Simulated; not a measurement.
# CH3FNO: results and run times by method

CH3FNO (SMILES O[N]CF) has 7 atoms, and is taken here as neutral and with spin multiplicity 2. A run at the r²SCAN-D4/def2-SVP level (71 basis functions) needed 2.7 s, on 1 thread of an Arm Neoverse V1.

Neighbour distances include: C–F 1.38 Å, N–O 1.34 Å, C–N 1.40 Å, O–H 0.98 Å. Single points, computed with an electronic-structure code. Settings: unrestricted. Each one ran with 1 thread of an Arm Neoverse V1.
- r²SCAN-D4 (def2-SVP, 71 functions; no search from other starts): 2.7 s; energy −269.27800 hartree
- HF (STO-3G, 23 functions): 0.16 s; energy −264.68888 hartree

No cost ratio is given, since the runs differ in settings.

The r²SCAN-D4/def2-SVP run was launched with `dft run input.yaml --threads 1 --pin off --max-ram 2610MiB --events-out events.jsonl --progress --plain --runs-dir runs`.

Each time is the wall time of a single run on a shared host, where other jobs can slow it. The times of the program are those of a development build of December 2026. Unless noted, its times include a search for a lower state from other starts. Results belong to these settings; their convergence is not shown here.
